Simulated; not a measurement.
How long does RPA@PBE take for Ga6S10?

Ga6S10 has 16 atoms, and is taken here with a charge of −1 and with spin multiplicity 2. A run at the RPA@PBE/def2-SVP level (372 basis functions) needed 8.5 s, on one NVIDIA H100 GPU and 2 threads of an AMD EPYC 7R13 (Zen 3), building on an earlier run.

Neighbour distances: Ga–Ga 2.96 Å, Ga–S 2.22 to 2.76 Å, S–S 2.09 to 2.23 Å. Single points, run with an electronic-structure code. Settings: unrestricted; no search from other starts; started from an earlier run. Each one ran with one NVIDIA H100 GPU and 2 threads of an AMD EPYC 7R13 (Zen 3).

Method     Basis                      Energy (hartree)  Correlation energy (hartree)  Wall time  Notes
PBE-D4     def2-SVP (372 functions)   −15525.69439      –                             4.9 s
r²SCAN-D4  def2-TZVP (658 functions)  −15531.60196      –                             8.5 s      density fitting
PBE0-D4    def2-SVP (372 functions)   −15526.22414      –                             6.5 s
MP2        def2-SVP (372 functions)   −15515.20315      −2.53028                      9.5 s      104 frozen orbitals
RPA@PBE    def2-SVP (372 functions)   −15516.22066      −3.82312                      8.5 s      104 frozen orbitals

No ratio to PBE-D4/def2-SVP is drawn for the higher levels, because of different settings or a start from an earlier run.

The RPA@PBE/def2-SVP run was launched with:
    dft run in.yaml --threads 2 --pin off --events-out ev --progress --plain --max-ram 20480MiB --backend cuda --devices 0, --max-vram 18GiB

Each time is the wall time of a single run on a host shared with other jobs, which makes it rough. Other jobs may have used the GPU too. The times of the program are those of a development build of December 2026. The results hold for the settings shown, and need not be converged.
